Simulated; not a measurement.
# C3H3FO2Sn: results and run times by method

C3H3FO2Sn has 10 atoms, and is taken here as neutral and with spin multiplicity 1. A run at the r²SCAN-D4/def2-SVP level (125 basis functions) needed 1.6 s, on 2 threads of an Intel Xeon 6975P-C (Granite Rapids). Every run below took under ten seconds.

Neighbour distances include: Sn–C 2.23 Å, C–F 1.35 Å, C–O 1.14 to 1.15 Å, C–C 1.32 Å. No bond of normal length joins CO2 and C2H3FSn, which come within 2.68 Å. Single points, computed with an electronic-structure code. Each run used 2 threads of an Intel Xeon 6975P-C (Granite Rapids).
- r²SCAN-D4 (def2-SVP, 125 functions; no search from other starts; core potential): 1.6 s; energy −580.30216 hartree, HOMO–LUMO gap 2.91 eV
- HF (STO-3G, 60 functions): 0.62 s; energy −6322.85574 hartree

No cost ratio is given, since the runs differ in settings.

The r²SCAN-D4/def2-SVP run was launched with `dft run input.yaml --threads 2 --pin off --max-ram 5220MiB --events-out events.jsonl --progress --plain --runs-dir runs`.

Times are wall-clock times, each measured once on a host shared with other jobs, which makes it rough. The program was a development build of December 2026, and later builds may differ in speed. Unless noted, its times include a search for a lower state from other starts. Results belong to these settings; their convergence is not shown here.
